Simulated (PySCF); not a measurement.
# Timings for Si3AsH9: PBE, B3LYP and more

Si3AsH9 (SMILES [SiH3][As]([SiH3])[SiH3]) has 13 atoms, and is taken here as neutral and with spin multiplicity 1. An NMR calculation at the B3LYP/pcSseg-1 level (158 basis functions) needed 13 s in PySCF, on 1 thread of an Arm Neoverse V2. Every run below took under a minute.

Neighbour distances: Si–As 2.36 Å, Si–H 1.49 to 1.50 Å. NMR calculations, computed with PySCF 2.14.0 (with in-house routines). Settings: pcSseg-1 (158 functions); density fitting. Hardware for each run: 1 thread of an Arm Neoverse V2.

| Method | Mean H shielding (ppm) | HOMO–LUMO gap (eV) | Wall time |
| --- | --- | --- | --- |
| B97-D | 27.34 | 5.41 | 17 s |
| PBE | 27.00 | 5.31 | 17 s |
| B3LYP | 27.35 | 6.74 | 13 s |
| CAM-B3LYP | 27.34 | 9.30 | 25 s |
| PBE0 | 27.15 | 7.12 | 17 s |

At the same numerical settings on the same kind of machine, B3LYP took about 0.76 times as long as PBE. A ratio under one can come from fewer iterations or a quieter host. No ratio to PBE is drawn for CAM-B3LYP or PBE0, because of possibly different loads on the hosts.

Each time is the wall time of a single run on a shared host, where other jobs can slow it. Results belong to these settings; their convergence is not shown here.
